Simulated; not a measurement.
What PBE and CCSD(T) cost for CH2OSi

CH2OSi has 5 atoms, and is taken here as neutral and with spin multiplicity 1. A run at the CCSD(T)/def2-TZVPP level (132 basis functions) needed 13 s, on 2 threads of an Arm Neoverse V1. Every run below took under a minute.

Neighbour distances: Si–O 1.53 Å, Si–C 1.78 Å, Si–H 1.48 Å, C–H 1.09 Å. Single points, computed with an electronic-structure code. Settings: def2-TZVPP (132 functions). Hardware for each run: 2 threads of an Arm Neoverse V1.

Method     Energy (hartree)  Correlation energy (hartree)  HOMO–LUMO gap (eV)  Wall time  Notes
PBE-D4     −403.65255        –                             –                   1.1 s
r²SCAN-D4  −403.83792        –                             –                   2.6 s
B3LYP-D4   −403.95506        –                             –                   1.4 s
PBE0-D4    −403.66829        –                             2.83                1.3 s
ωB97M-V    −403.86662        –                             –                   4.7 s
CCSD(T)    −403.26387        −0.52758                      –                   13 s       7 frozen orbitals

With matching settings and hardware, r²SCAN-D4 took about 2.3 times as long as PBE-D4, ωB97M-V about 4.2 times and CCSD(T) about 11 times.

The CCSD(T) run was launched with:
    dft run in.yaml --threads 2 --pin off --events-out ev --progress --plain --max-ram 4352MiB

Each time is the wall time of a single run on a host shared with other jobs, which makes it rough. The times of the program are those of a development build of December 2026. Unless noted, its times include a search for a lower state from other starts. The results hold for the settings shown, and need not be converged.
